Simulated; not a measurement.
# Mo2O4 at 6 levels of theory: results, times and hardware

Mo2O4 has 6 atoms, and is taken here with a charge of −1 and with spin multiplicity 2. A run at the MP2/def2-TZVPD level (240 basis functions) finished in 9.5 s, on 4 threads of an Arm Neoverse V2, building on an earlier run. Every run below took under a minute.

Neighbour distances: Mo–Mo 2.60 Å, Mo–O 1.72 Å. Single points, run with an electronic-structure code. Settings: def2-TZVPD (240 functions); unrestricted; no search from other starts; core potential; started from an earlier run. Each one ran with 4 threads of an Arm Neoverse V2.

| Method | Energy (hartree) | Correlation energy (hartree) | Wall time | Notes |
| --- | --- | --- | --- | --- |
| PBE-D4 | −437.47884 | – | 6.0 s | also forces |
| r²SCAN-D4 | −437.61454 | – | 12 s |  |
| PBE0-D4 | −437.30387 | – | 12 s |  |
| r²SCAN0-D4 | −437.40038 | – | 17 s |  |
| B2PLYP | −437.27811 | – | 15 s | 4 frozen orbitals |
| MP2 | −436.62401 | −1.92529 | 9.5 s | 4 frozen orbitals |

No ratio to PBE-D4 is drawn for the higher levels, since the runs differ in settings. ⟨S²⟩ of the unrestricted determinant reaches 2.17, against 0.75 for a pure spin state.

The MP2 run was launched with `dft run in.yaml --threads 4 --pin off --events-out ev --progress --plain --max-ram 4787MiB`.

Times are wall-clock times, each measured once on a shared host, where other jobs can slow it. The times of the program are those of a development build of December 2026. Results belong to these settings; their convergence is not shown here.
